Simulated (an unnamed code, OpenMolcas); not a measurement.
# Timings for Si5H10: PBE, CCSD(T) and more

Si5H10 has 15 atoms, and is taken here with a charge of +1 and with spin multiplicity 2. A run at the CCSD(T)/def2-TZVPP level (350 basis functions) needed 3.9 min in the unnamed code, on one NVIDIA H100 GPU and 1 thread of an AMD EPYC 7R13 (Zen 3).

Neighbour distances: Si–Si 2.35 to 2.37 Å, Si–H 1.50 Å. The geometry need not be a minimum. Single points, computed with the unnamed code. Settings: unrestricted. Each one ran with one NVIDIA H100 GPU and 1 thread of an AMD EPYC 7R13 (Zen 3).

| Method | Basis | Energy (hartree) | Correlation energy (hartree) | Wall time | Notes |
| --- | --- | --- | --- | --- | --- |
| PBE | def2-TZVP (245 functions) | −1452.43090 | – | 18 s |  |
| r²SCAN | def2-TZVP (245 functions) | −1453.05464 | – | 23 s |  |
| B3LYP | def2-TZVP (245 functions) | −1453.29301 | – | 26 s |  |
| PBE0 | def2-TZVP (245 functions) | −1452.57414 | – | 25 s |  |
| ωB97M-V | def2-TZVP (245 functions) | −1453.03484 | – | 49 s |  |
| B2PLYP | def2-TZVP (245 functions) | −1452.54940 | – | 17 s | 25 frozen orbitals |
| MP2 | def2-QZVPP (650 functions) | −1450.88942 | −0.63356 | 43 s | 25 frozen orbitals |
| CCSD(T) | def2-TZVPP (350 functions) | −1450.93360 | −0.72203 | 3.9 min | 25 frozen orbitals |

No ratio to PBE/def2-TZVP is drawn for the higher levels, because of different settings or searches for a lower state.

Another geometry was used too. Neighbour distances: Si–Si 2.36 to 2.44 Å, Si–H 1.49 Å. Single points, run with the unnamed code. Settings: def2-SVP (140 functions); unrestricted. Each one ran with 8 threads of an Arm Neoverse V1.

| Method | Energy (hartree) | Correlation energy (hartree) | Wall time | Notes |
| --- | --- | --- | --- | --- |
| PBE | −1451.93453 | – | 2.8 s |  |
| HF | −1449.71638 | – | 2.6 s |  |
| RPA@PBE | −1450.63453 | −0.98537 | 4.8 s | 25 frozen orbitals |

No ratio to PBE is drawn for RPA@PBE, because of searches for a lower state.

Another geometry was used too. Neighbour distances: Si–Si 2.34 to 2.36 Å, Si–H 1.49 Å. Single points, computed with OpenMolcas 26.06. Settings: 6-31G* (110 functions); unrestricted. Hardware for each run: 1 thread of an Intel Xeon Platinum 8259CL (Cascade Lake).

| Method | Energy (hartree) |
| --- | --- |
| PBE | −1452.28608 |
| r²SCAN | −1452.91587 |
| HF | −1450.06455 |

The CCSD(T)/def2-TZVPP run was launched with `dft run in.yaml --threads 1 --pin off --events-out ev --progress --plain --max-ram 15360MiB --backend cuda --devices 0, --max-vram 18GiB`.

Times are wall-clock times, each measured once on a shared host, where other jobs can slow it. Other jobs may have used the GPU too. The times of the unnamed code are those of a development build of December 2026. Unless noted, its times include a search for a lower state from other starts. The results hold for the settings shown, and need not be converged.
